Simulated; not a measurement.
# Nb2S4 at 8 levels of theory: results, times and hardware

Nb2S4 has 6 atoms, and is taken here as neutral and with spin multiplicity 1. A run at the CCSD(T)/def2-SVP level (134 basis functions) took 69 s, on 4 threads of an Arm Neoverse V2, building on an earlier run. Every run below took under five minutes.

Neighbour distances: Nb–Nb 2.26 Å, Nb–S 2.43 to 2.61 Å, S–S 2.09 to 2.15 Å. Single points, computed with an electronic-structure code. Settings: no search from other starts; core potential; started from an earlier run. Hardware for each run: 4 threads of an Arm Neoverse V2.

| Method | Basis | Energy (hartree) | Correlation energy (hartree) | HOMO–LUMO gap (eV) | Dipole (D) | Wall time | Notes |
| --- | --- | --- | --- | --- | --- | --- | --- |
| PBE-D4 | def2-TZVP (228 functions) | −1706.29228 | – | 0.52 | 4.34 | 4.8 s | also forces |
| B97M-V | def2-TZVP (228 functions) | −1706.48167 | – | 0.78 | – | 17 s |  |
| r²SCAN-D4 | def2-TZVP (228 functions) | −1706.84222 | – | 0.74 | – | 11 s |  |
| HF | def2-TZVP (228 functions) | −1702.91648 | – | 6.70 | – | 13 s |  |
| PBE0-D4 | def2-TZVP (228 functions) | −1706.31008 | – | 2.10 | – | 9.5 s |  |
| r²SCANh-D4 | def2-TZVP (228 functions) | −1706.78676 | – | 1.34 | – | 12 s |  |
| MP2 | def2-TZVP (228 functions) | −1704.47101 | −1.55451 | – | – | 20 s | 20 frozen orbitals |
| CCSD(T) | def2-SVP (134 functions) | −1703.57984 | −1.25700 | – | – | 69 s | 20 frozen orbitals |

No ratio to PBE-D4/def2-TZVP is drawn for the higher levels, since the runs differ in settings. The T1 diagnostic reaches 0.057, so coupled cluster is less dependable here than usual.

The CCSD(T)/def2-SVP run was launched with `dft run in.yaml --threads 4 --pin off --events-out ev --progress --plain --max-ram 4787MiB`.

Times are wall-clock times, each measured once on a host shared with other jobs, which makes it rough. The program was a development build of December 2026, and later builds may differ in speed. Results belong to these settings; their convergence is not shown here.
